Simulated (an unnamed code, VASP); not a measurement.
SrZn2Ge2 at 2 levels of theory: results, times and hardware

The system is a crystal of composition SrZn2Ge2. A relaxation of cell and atoms at the r²SCAN level (5 atoms, 6×6×6 k mesh) took 1.7 min in the unnamed code, on 1 thread of an Arm Neoverse V1.

Starting cell: 5 atoms, space group I4/mmm, edges of 6.363 Å, angles of 140°, 140° and 57.8°, 21.06 Å³ per atom. Relaxation of cell and atoms, computed with the unnamed code. Settings: plane waves to 500 eV with PAW; a 6×6×6 k mesh; no spin polarisation. r²SCAN took 1.7 min on 1 thread of an Arm Neoverse V1. Result: relaxed volume 20.24 Å³/atom, no gap.

Another cell: 5 atoms, space group I4/mmm, edges of 6.110 Å, angles of 137.9°, 137.9° and 61.1°, 20.28 Å³ per atom. Single point with forces and stress, run with VASP 6.6.1. Settings: plane waves to 500 eV with PAW (Ge_d, Sr_sv, Zn); a 7×7×7 k mesh; no spin polarisation; LDA, with 1 MPI rank on an AMD EPYC (Zen 5). Result: no gap, pressure −3.5 GPa, largest force 0.053 eV/Å.

The r²SCAN run was launched with:
    dft run input.yaml --threads 1 --pin off --max-ram 2560MiB --backend cpu --events-out ev --progress --plain --runs-dir out

Times are wall-clock times, each measured once on a shared host, where other jobs can slow it. The unnamed code was a development build of December 2026, and later builds may differ in speed. Results belong to these settings; their convergence is not shown here.
